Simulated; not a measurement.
# Timings for AlPNH4F: wPBEh and PBE0

AlPNH4F has 8 atoms, and is taken here with a charge of +1 and with spin multiplicity 2. A run at the PBE0/def2-TZVPD level (199 basis functions) took 9.9 s, on 2 threads of an Arm Neoverse V2. Every run below took under a minute.

Neighbour distances include: Al–P 2.33 Å, Al–F 1.67 Å, Al–N 1.77 Å, P–H 1.43 Å. Single point, computed with an electronic-structure code. Settings: def2-TZVPD (199 functions); unrestricted. PBE0 took 9.9 s on 2 threads of an Arm Neoverse V2. Result: energy −740.24856 hartree.

Another geometry was used too. Neighbour distances include: Al–P 2.31 Å, Al–F 1.65 Å, Al–N 1.76 Å, P–H 1.42 Å. Single point with forces, computed with an electronic-structure code. Settings: ANO-RCC-VTZP (184 functions); unrestricted. wPBEh took 20 s on 2 threads of an Intel Xeon Platinum 8488C (Sapphire Rapids). Result: energy −741.69090 hartree.

The PBE0/def2-TZVPD run was launched with `dft run input.yaml --threads 2 --pin off --max-ram 4350MiB --events-out events.jsonl --progress --plain --runs-dir runs`.

Times are wall-clock times, each measured once on a shared host, where other jobs can slow it. The program was a development build of December 2026, and later builds may differ in speed. Unless noted, its times include a search for a lower state from other starts. Results belong to these settings; their convergence is not shown here.
